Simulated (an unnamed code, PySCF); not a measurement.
# C2H5F3SeSi: results and run times by method

C2H5F3SeSi (SMILES FC(F)(F)C[Se][SiH3]) has 12 atoms, and is taken here as neutral and with spin multiplicity 1. A run at the CCSD(T)/def2-SVP level (145 basis functions) finished in 54 s in the unnamed code, on 2 threads of an Intel Xeon at 2.7 GHz.

Neighbour distances include: Si–Se 2.30 Å, C–Se 1.96 Å, C–F 1.34 to 1.35 Å, C–C 1.51 Å. Single points, run with the unnamed code. Each run used 2 threads of an Intel Xeon at 2.7 GHz.

| Method | Basis | Energy (hartree) | Correlation energy (hartree) | Wall time | Notes |
| --- | --- | --- | --- | --- | --- |
| MP2 | def2-TZVPP (315 functions) | −3067.41777 | −1.47120 | 15 s | 19 frozen orbitals |
| CCSD(T) | def2-SVP (145 functions) | −3066.31268 | −1.22971 | 54 s | 19 frozen orbitals |

No ratio is drawn from the two times, since the runs differ in settings.

Another geometry was used too. Neighbour distances include: Si–Se 2.30 Å, C–Se 1.96 Å, C–F 1.33 to 1.35 Å, C–C 1.50 Å. TDDFT calculation with polarisability, run with PySCF 2.14.0 (with in-house routines). Settings: def2-SVPD (214 functions); density fitting; PBE0 (6 singlets and 2 triplets). Result: lowest singlet excitation 4.95 eV, HOMO–LUMO gap 6.46 eV.

Another geometry was used too. Neighbour distances include: Si–Se 2.29 Å, C–Se 1.97 Å, C–F 1.34 to 1.35 Å, C–C 1.50 Å. Single point, run with the unnamed code. Settings: def2-SVP (145 functions); no search from other starts. r²SCAN-D4 took 4.8 s on 2 threads of an Intel Xeon at 2.7 GHz. Result: energy −3068.94729 hartree.

The CCSD(T)/def2-SVP run was launched with `dft run input.yaml --threads 2 --pin off --max-ram 5220MiB --events-out events.jsonl --progress --plain --runs-dir runs`.

Times are wall-clock times, each measured once on a shared host, where other jobs can slow it. The unnamed code was a development build of December 2026, and later builds may differ in speed. Unless noted, its times include a search for a lower state from other starts. The results hold for the settings shown, and need not be converged.
